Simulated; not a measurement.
# The cost of calculations on CHSbSe

CHSbSe (SMILES [SeH][C]#[Sb]) has 4 atoms, and is taken here as neutral and with spin multiplicity 1. A run at the r²SCAN-D4/def2-SVP level (77 basis functions) needed 0.98 s, on 2 threads of an Arm Neoverse V2. Every run below took under ten seconds.

Neighbour distances: C–Sb 1.89 Å, C–Se 1.81 Å, Se–H 1.47 Å. Single points, computed with an electronic-structure code. Hardware for each run: 2 threads of an Arm Neoverse V2.
- r²SCAN-D4 (def2-SVP, 77 functions; no search from other starts; core potential): 0.98 s; energy −2680.17111 hartree
- HF (STO-3G, 51 functions): 0.32 s; energy −8662.78386 hartree

No ratio is drawn from the two times, since the runs differ in settings.

The r²SCAN-D4/def2-SVP run was launched with `dft run input.yaml --threads 2 --pin off --max-ram 4350MiB --events-out events.jsonl --progress --plain --runs-dir runs`.

Each time is the wall time of a single run on a shared host, where other jobs can slow it. The times of the program are those of a development build of December 2026. Unless noted, its times include a search for a lower state from other starts. The results hold for the settings shown, and need not be converged.
